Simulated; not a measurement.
# Timings for NiS: PBE, B2PLYP and more

NiS (SMILES [S]=[Ni]) has 2 atoms, and is taken here as neutral and with spin multiplicity 3, which need not be its ground state. A geometry optimisation at the B2PLYP/def2-TZVPP level (106 basis functions) took 4.5 min, on 2 threads of an Intel Xeon at 2.5 GHz (Skylake/Cascade Lake). Every run below took under five minutes.

Neighbour distances at the start: Ni–S 1.96 Å. Geometry optimisations, computed with an electronic-structure code. Settings: def2-TZVPP (106 functions); unrestricted. Each run used 2 threads of an Intel Xeon at 2.5 GHz (Skylake/Cascade Lake).
- PBE-D4: 50 s; energy −1906.13608 hartree, dipole 3.36 D
- r²SCAN-D4: 2.1 min; energy −1906.48602 hartree, dipole 4.02 D
- B3LYP-D4: 56 s; energy −1906.58290 hartree, dipole 4.11 D
- B2PLYP (10 frozen orbitals): 4.5 min; energy −1906.20973 hartree

No ratio to PBE-D4 is drawn for r²SCAN-D4, B3LYP-D4 or B2PLYP, because of possibly different numbers of steps.

The B2PLYP run was launched with `dft run input.yaml --threads 2 --pin off --max-ram 5120MiB --backend cpu --events-out ev --progress --plain --runs-dir out`.

Each time is the wall time of a single run on a host shared with other jobs, which makes it rough. The program was a development build of December 2026, and later builds may differ in speed. Unless noted, its times include a search for a lower state from other starts. The results hold for the settings shown, and need not be converged.
